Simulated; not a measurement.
# How long does CCSD(T) take for In2H2Cl2F2?

In2H2Cl2F2 (SMILES [F][InH-]1[Cl+][InH-]([F])[Cl+]1) has 8 atoms, and is taken here as neutral and with spin multiplicity 1. A run at the CCSD(T)/def2-TZVPP level (274 basis functions) took 5.5 s, on one NVIDIA H100 GPU and 2 threads of an AMD EPYC 7R13 (Zen 3). Every run below took under ten seconds.

Neighbour distances: In–Cl 2.52 Å, In–F 1.93 Å, In–H 1.69 Å. Single points, run with an electronic-structure code. Settings: core potential. Each run used one NVIDIA H100 GPU and 2 threads of an AMD EPYC 7R13 (Zen 3).

| Method | Basis | Energy (hartree) | Correlation energy (hartree) | HOMO–LUMO gap (eV) | Dipole (D) | Wall time | Notes |
| --- | --- | --- | --- | --- | --- | --- | --- |
| LDA | def2-TZVPP (274 functions) | −1496.98134 | – | 5.35 | – | 1.9 s |  |
| BLYP-D4 | def2-TZVPP (274 functions) | −1501.77037 | – | 5.39 | – | 2.2 s |  |
| B97M-V | def2-TZVPP (274 functions) | −1501.57009 | – | 6.16 | – | 2.8 s |  |
| r²SCAN-D4 | def2-TZVPP (274 functions) | −1501.87613 | – | 6.15 | 4.79 | 2.4 s | also forces |
| HSE06-D4 | def2-TZVPP (274 functions) | −1501.35144 | – | 7.13 | – | 3.3 s |  |
| LC-ωPBE | def2-TZVPP (274 functions) | −1501.57257 | – | 12.85 | – | 3.2 s |  |
| PBE0-D4 | def2-TZVPP (274 functions) | −1501.37806 | – | 7.90 | – | 1.9 s |  |
| B2PLYP | def2-TZVPP (274 functions) | −1501.07426 | – | – | – | 3.3 s | 20 frozen orbitals |
| MP2 | def2-QZVPP (478 functions) | −1499.73727 | −1.92685 | – | – | 3.7 s | 20 frozen orbitals |
| RPA@PBE | def2-TZVPP (274 functions) | −1499.85094 | −2.19017 | – | – | 7.5 s | 20 frozen orbitals |
| CCSD(T) | def2-TZVPP (274 functions) | −1499.29973 | −1.52917 | – | – | 5.5 s | 20 frozen orbitals |

No ratio to LDA/def2-TZVPP is drawn for the higher levels, because of different settings or a GPU on a shared host.

The CCSD(T)/def2-TZVPP run was launched with `dft run in.yaml --threads 2 --pin off --events-out ev --progress --plain --max-ram 22528MiB --backend cuda --devices 0, --max-vram 18GiB`.

Each time is the wall time of a single run on a host shared with other jobs, which makes it rough. Other jobs may have used the GPU too. The times of the program are those of a development build of December 2026. Unless noted, its times include a search for a lower state from other starts. Results belong to these settings; their convergence is not shown here.
